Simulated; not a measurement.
# How long does PBE0 take for C7H18O4Ti?

C7H18O4Ti has 30 atoms, and is taken here with a charge of +1 and with spin multiplicity 2. A run at the PBE0-D4/def2-SVP level (275 basis functions) needed 33 s, on 4 threads of an Arm Neoverse V2. Every run below took under a minute.

Neighbour distances: Ti–O 1.80 to 1.81 Å, C–O 1.40 to 1.43 Å, C–C 1.54 Å, C–H 1.11 to 1.12 Å. Single points, computed with an electronic-structure code. Settings: def2-SVP (275 functions); unrestricted; no search from other starts. Hardware for each run: 4 threads of an Arm Neoverse V2.
- PBE-D4 (started from an earlier run): 32 s; energy −1426.42083 hartree
- PBE0-D4: 33 s; energy −1426.43575 hartree
- r²SCANh-D4 (started from an earlier run): 43 s; energy −1426.90730 hartree

No ratio to PBE-D4 is drawn for PBE0-D4 or r²SCANh-D4, because of different settings or a start from an earlier run.

The PBE0-D4 run was launched with `dft run in.yaml --threads 4 --pin off --events-out ev --progress --plain --max-ram 6963MiB`.

Each time is the wall time of a single run on a shared host, where other jobs can slow it. The program was a development build of December 2026, and later builds may differ in speed. Results belong to these settings; their convergence is not shown here.
